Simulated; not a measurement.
# Timings for NbS4: PBE, PBE0 and more

NbS4 has 5 atoms, and is taken here with a charge of −1 and with spin multiplicity 3, which need not be its ground state. A run at the PBE0-D4/def2-TZVPD level (224 basis functions) took 27 s, on 4 threads of an Arm Neoverse V2. Every run below took under a minute.

Neighbour distances: Nb–S 2.14 to 2.59 Å, S–S 2.12 Å. Single points, computed with an electronic-structure code. Settings: def2-TZVPD (224 functions); unrestricted; no search from other starts; core potential. Hardware for each run: 4 threads of an Arm Neoverse V2.

| Method | Energy (hartree) | Wall time | Notes |
| --- | --- | --- | --- |
| PBE-D4 | −1649.35230 | 7.0 s | started from an earlier run |
| r²SCAN-D4 | −1649.91564 | 18 s | started from an earlier run |
| PBE0-D4 | −1649.42577 | 27 s |  |

No ratio to PBE-D4 is drawn for r²SCAN-D4 or PBE0-D4, because of different settings or a start from an earlier run. The highest filled level lies above zero in at least one run, where the extra charge is then held only by the finite basis.

The PBE0-D4 run was launched with `dft run in.yaml --threads 4 --pin off --events-out ev --progress --plain --max-ram 4787MiB`.

Each time is the wall time of a single run on a host shared with other jobs, which makes it rough. The times of the program are those of a development build of December 2026. The results hold for the settings shown, and need not be converged.
